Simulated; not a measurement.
The cost of calculations on CHOS

CHOS (SMILES [C+]1=[SH]O1) has 4 atoms, and is taken here with a charge of +1 and with spin multiplicity 1. A geometry optimisation at the PBE0/6-31G* level (51 basis functions) took 28 s, on 1 thread of an Arm Neoverse N1. Every run below took under a minute.

Neighbour distances: S–O 1.74 Å, C–S 1.81 Å, C–O 1.22 Å, S–H 1.38 Å. Single points, computed with an electronic-structure code. Hardware for each run: 1 thread of an AMD EPYC (Zen 3).

Method     Basis                    Energy (hartree)  Wall time  Notes
r²SCAN-D4  def2-SVP (51 functions)  −511.34119        2.3 s      no search from other starts
HF         STO-3G (20 functions)    −504.61523        0.38 s

No ratio is drawn from the two times, since the runs differ in settings.

Neighbour distances at the start: S–O 1.84 Å, C–S 1.63 Å, C–O 1.27 Å, S–H 1.38 Å. Geometry optimisation, run with an electronic-structure code. Settings: 6-31G* (51 functions). PBE0 took 28 s on 1 thread of an Arm Neoverse N1. Result: energy −511.49295 hartree.

The PBE0/6-31G* run was launched with:
    dft run input.yaml --threads 1 --pin off --max-ram 2048MiB --backend cpu --events-out ev --progress --plain --runs-dir out

Each time is the wall time of a single run on a host shared with other jobs, which makes it rough. The program was a development build of December 2026, and later builds may differ in speed. Unless noted, its times include a search for a lower state from other starts. Results belong to these settings; their convergence is not shown here.
